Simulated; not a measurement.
# What PBE and r²SCAN cost for Li2ZrTeO6

The system is a crystal of composition Li2ZrTeO6. A run at the r²SCAN level (10 atoms, 6×6×6 k mesh) took 20 s, on 2 threads of an Arm Neoverse V1.

Cell: 10 atoms, space group R3, edges of 5.510 Å, angles of 55.9°, 10.71 Å³ per atom. Single points with forces and stress, run with an electronic-structure code. Settings: a 6×6×6 k mesh; no spin polarisation. Hardware for each run: 2 threads of an Arm Neoverse V1.

| Method | Basis | Gap (eV) | Pressure (GPa) | Largest force (eV/Å) | Wall time | Notes |
| --- | --- | --- | --- | --- | --- | --- |
| PBE | PAW, 420 eV | 3.17 | 5.6 | 0.459 | 14 s | also bands on a path |
| r²SCAN | PAW, 500 eV | 3.75 | 0.0 | 0.005 | 20 s |  |

No ratio is drawn from the two times, since the runs differ in settings.

The r²SCAN run was launched with `dft run input.yaml --threads 2 --pin off --max-ram 3686MiB --backend cpu --events-out ev --progress --plain --runs-dir out`.

Times are wall-clock times, each measured once on a shared host, where other jobs can slow it. The program was a development build of December 2026, and later builds may differ in speed. Gaps are read on the k mesh, which can miss the band edges. The results hold for the settings shown, and need not be converged.
